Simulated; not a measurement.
# CH6AlBOSi at 8 levels of theory: results, times and hardware

CH6AlBOSi has 11 atoms, and is taken here as neutral and with spin multiplicity 1. A run at the CCSD(T)/def2-TZVPP level (261 basis functions) took 34 s, on 4 threads of an AMD EPYC 9R45 (Zen 5). Every run below took under a minute.

Neighbour distances include: Al–O 1.98 Å, Al–C 1.95 Å, B–Si 2.00 Å, Al–B 2.11 Å. Single points, computed with an electronic-structure code. Each run used 4 threads of an AMD EPYC 9R45 (Zen 5).

| Method | Basis | Energy (hartree) | Correlation energy (hartree) | HOMO–LUMO gap (eV) | Dipole (D) | Wall time | Notes |
| --- | --- | --- | --- | --- | --- | --- | --- |
| PBE-D4 | def2-TZVPP (261 functions) | −673.23278 | – | 2.26 | 1.48 | 1.0 s | also forces |
| r²SCAN-D4 | def2-TZVPP (261 functions) | −673.56056 | – | 2.71 | 1.46 | 1.6 s | also forces |
| PBE0-D4 | def2-TZVPP (261 functions) | −673.29351 | – | 4.39 | – | 1.1 s |  |
| ωB97M-V | def2-TZVPP (261 functions) | −673.59437 | – | 8.47 | 1.28 | 4.0 s | also forces |
| ωB97X-V | def2-TZVPP (261 functions) | −673.56898 | – | 8.89 | – | 2.8 s |  |
| B2PLYP | def2-TZVPP (261 functions) | −673.34280 | – | – | – | 2.2 s | 13 frozen orbitals |
| MP2 | def2-QZVPP (491 functions) | −672.50845 | −0.72863 | – | – | 8.5 s | 13 frozen orbitals |
| CCSD(T) | def2-TZVPP (261 functions) | −672.52397 | −0.76668 | – | – | 34 s | 13 frozen orbitals |

On like hardware and at like settings, r²SCAN-D4/def2-TZVPP took about 1.6 times as long as PBE-D4/def2-TZVPP, and ωB97M-V/def2-TZVPP about 4.0 times. No ratio to PBE-D4/def2-TZVPP is drawn for the other higher levels, since the runs differ in settings.

The CCSD(T)/def2-TZVPP run was launched with `dft run in.yaml --threads 4 --pin off --events-out ev --progress --plain --max-ram 10444MiB`.

Each time is the wall time of a single run on a host shared with other jobs, which makes it rough. The program was a development build of December 2026, and later builds may differ in speed. Unless noted, its times include a search for a lower state from other starts. Results belong to these settings; their convergence is not shown here.
